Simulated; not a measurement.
# Timings for MoNH3: PBE, RPA@PBE and more

MoNH3 has 5 atoms, and is taken here as neutral and with spin multiplicity 3, which need not be its ground state. A run at the RPA@PBE/def2-SVP level (60 basis functions) finished in 69 s, on 1 thread of an AMD EPYC 7R13 (Zen 3).

Neighbour distances: Mo–N 2.15 Å, N–H 1.02 Å. Single points, computed with an electronic-structure code. Settings: def2-SVP (60 functions); unrestricted; core potential. Each run used 1 thread of an AMD EPYC 7R13 (Zen 3).

| Method | Energy (hartree) | Correlation energy (hartree) | Dipole (D) | Wall time | Notes |
| --- | --- | --- | --- | --- | --- |
| PBE | −124.50626 | – | – | 49 s |  |
| r²SCAN | −124.56008 | – | 4.10 | 2.1 min | also forces |
| HF | −123.59805 | – | – | 15 s |  |
| B3LYP | −124.58867 | – | – | 64 s |  |
| PBE0 | −124.48197 | – | 3.76 | 71 s | also forces |
| ωB97M-V | −124.43393 | – | 4.06 | 7.2 min | also forces |
| PBE-QIDH | −124.27294 | – | – | 3.0 min | 5 frozen orbitals |
| RPA@PBE | −124.05987 | −0.49938 | – | 69 s | 5 frozen orbitals |

No ratio to PBE is drawn for the higher levels, because of different settings or searches for a lower state. ⟨S²⟩ of the unrestricted determinant reaches 3.62, against 2.00 for a pure spin state.

The RPA@PBE run was launched with `dft run in.yaml --threads 1 --pin off --events-out ev --progress --plain --max-ram 4096MiB --backend cpu`.

Times are wall-clock times, each measured once on a host shared with other jobs, which makes it rough. The program was a development build of December 2026, and later builds may differ in speed. Unless noted, its times include a search for a lower state from other starts. The results hold for the settings shown, and need not be converged.
